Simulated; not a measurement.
# How long does PBE0 take for C3H5ClGaN?

C3H5ClGaN (SMILES [CH3][Ga]([Cl])[CH2]C#N) has 11 atoms, and is taken here as neutral and with spin multiplicity 3, which need not be its ground state. A run at the PBE0/def2-SVPD level (185 basis functions) finished in 9.3 s, on 2 threads of an Intel Xeon 6975P-C (Granite Rapids).

Neighbour distances include: Ga–Cl 2.16 Å, Ga–C 1.94 to 1.99 Å, C–N 1.16 Å, C–C 1.44 Å. Single point, computed with an electronic-structure code. Settings: def2-SVPD (185 functions); unrestricted. PBE0 took 9.3 s on 2 threads of an Intel Xeon 6975P-C (Granite Rapids). Result: energy −2555.88745 hartree.

Another geometry was used too. Neighbour distances include: Ga–Cl 2.10 Å, Ga–C 2.04 to 2.09 Å, C–N 1.15 Å, C–C 1.42 Å. Single point, run with an electronic-structure code. Settings: def2-SVP (131 functions); unrestricted; no search from other starts. r²SCAN-D4 took 2.9 s on 2 threads of an Intel Xeon 6975P-C (Granite Rapids). Result: energy −2556.35504 hartree.

The PBE0/def2-SVPD run was launched with `dft run input.yaml --threads 2 --pin off --max-ram 5220MiB --events-out events.jsonl --progress --plain --runs-dir runs`.

Times are wall-clock times, each measured once on a shared host, where other jobs can slow it. The program was a development build of December 2026, and later builds may differ in speed. Unless noted, its times include a search for a lower state from other starts. Results belong to these settings; their convergence is not shown here.
